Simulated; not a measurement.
# How long does PBE0 take for CH4CuS?

CH4CuS has 7 atoms, and is taken here with a charge of +1 and with spin multiplicity 1. A geometry optimisation at the PBE0-D4/def2-TZVP level (137 basis functions) finished in 16 s, on 4 threads of an AMD EPYC 9R45 (Zen 5). Every run below took under a minute.

Neighbour distances at the start include: Cu–C 2.18 Å, C–S 1.81 Å, Cu–H 1.78 to 1.96 Å, S–H 1.36 Å. Geometry optimisation, run with an electronic-structure code. Settings: def2-TZVP (137 functions). PBE0-D4 took 16 s on 4 threads of an AMD EPYC 9R45 (Zen 5). Result: energy −2078.58570 hartree.

Another geometry was used too. Neighbour distances include: Cu–C 2.00 Å, C–S 1.83 Å, Cu–H 1.60 to 1.76 Å, S–H 1.34 Å. Single point with forces, run with an electronic-structure code. Settings: def2-SVPD (113 functions). HF took 4.7 s on 1 thread of an Arm Neoverse N1. Result: energy −2076.01788 hartree.

The PBE0-D4/def2-TZVP run was launched with `dft run in.yaml --threads 4 --pin off --events-out ev --progress --plain --max-ram 9574MiB`.

Times are wall-clock times, each measured once on a host shared with other jobs, which makes it rough. The times of the program are those of a development build of December 2026. Unless noted, its times include a search for a lower state from other starts. Results belong to these settings; their convergence is not shown here.
